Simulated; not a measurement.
# AlPNH: results and run times by method

AlPNH has 4 atoms, and is taken here as neutral and with spin multiplicity 5, which need not be its ground state. A run at the CCSDT(Q)/cc-pVDZ level (55 basis functions) finished in 89 s, on 1 thread of an Arm Neoverse V2. Every run below took under five minutes.

Neighbour distances: Al–P 2.26 Å, Al–N 1.63 Å, N–H 1.00 Å. Single points, run with an electronic-structure code. Each run used 1 thread of an Arm Neoverse V2.

| Method | Basis | Energy (hartree) | Correlation energy (hartree) | Wall time | Notes |
| --- | --- | --- | --- | --- | --- |
| LDA | cc-pVDZ (55 functions) | −636.14824 | – | 7.0 s | unrestricted |
| PBE | cc-pVDZ (55 functions) | −638.57233 | – | 14 s | unrestricted |
| r²SCAN | cc-pVDZ (55 functions) | −638.85358 | – | 40 s | unrestricted |
| HF | cc-pVDZ (55 functions) | −637.55083 | – | 3.8 s | unrestricted |
| B3LYP | cc-pVDZ (55 functions) | −638.96912 | – | 6.0 s | unrestricted |
| PBE0 | cc-pVDZ (55 functions) | −638.62986 | – | 5.5 s | unrestricted |
| ωB97M-V | cc-pVDZ (55 functions) | −638.87852 | – | 26 s | unrestricted |
| B2PLYP | cc-pVDZ (55 functions) | −638.62829 | – | 6.5 s | 11 frozen orbitals; unrestricted |
| RPA@PBE | cc-pVDZ (55 functions) | −637.99914 | −0.47238 | 16 s | 11 frozen orbitals; unrestricted |
| CCSD(T) | def2-mTZVP (66 functions) | −637.87261 | −0.29754 | 32 s | 11 frozen orbitals; unrestricted |
| CCSDT | STO-3G (24 functions) | −630.12756 | −0.09242 | 6.5 s | no frozen orbitals; restricted open-shell; no search from other starts |
| CCSDT(Q) | cc-pVDZ (55 functions) | −637.85657 | −0.31391 | 89 s | 11 frozen orbitals; restricted open-shell |

No ratio to PBE/cc-pVDZ is drawn for the higher levels, because of different settings or searches for a lower state.

The CCSDT(Q)/cc-pVDZ run was launched with `dft run in.yaml --threads 1 --pin off --events-out ev --progress --plain --max-ram 2393MiB`.

Times are wall-clock times, each measured once on a host shared with other jobs, which makes it rough. The times of the program are those of a development build of December 2026. Unless noted, its times include a search for a lower state from other starts. Results belong to these settings; their convergence is not shown here.
